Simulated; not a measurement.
# How long does r²SCAN take for Si2HO2ClF?

Si2HO2ClF (SMILES [O][Si](=O)[SiH](F)Cl) has 7 atoms, and is taken here as neutral and with spin multiplicity 2. A run at the r²SCAN-D4/def2-SVP level (101 basis functions) needed 2.5 s, on 2 threads of an Intel Xeon Platinum 8488C (Sapphire Rapids). Every run below took under ten seconds.

Neighbour distances include: Si–Cl 1.98 Å, Si–Si 2.45 Å, Si–F 1.61 Å, Si–O 1.51 Å. Single points, computed with an electronic-structure code. Settings: unrestricted. Each one ran with 2 threads of an Intel Xeon Platinum 8488C (Sapphire Rapids).

| Method | Basis | Energy (hartree) | Wall time | Notes |
| --- | --- | --- | --- | --- |
| r²SCAN-D4 | def2-SVP (101 functions) | −1289.43401 | 2.5 s | no search from other starts |
| HF | STO-3G (43 functions) | −1272.05356 | 2.5 s |  |

No ratio is drawn from the two times, since the runs differ in settings. ⟨S²⟩ of the unrestricted determinant reaches 1.20, against 0.75 for a pure spin state.

The r²SCAN-D4/def2-SVP run was launched with `dft run input.yaml --threads 2 --pin off --max-ram 4350MiB --events-out events.jsonl --progress --plain --runs-dir runs`.

Times are wall-clock times, each measured once on a host shared with other jobs, which makes it rough. The times of the program are those of a development build of December 2026. Unless noted, its times include a search for a lower state from other starts. Results belong to these settings; their convergence is not shown here.
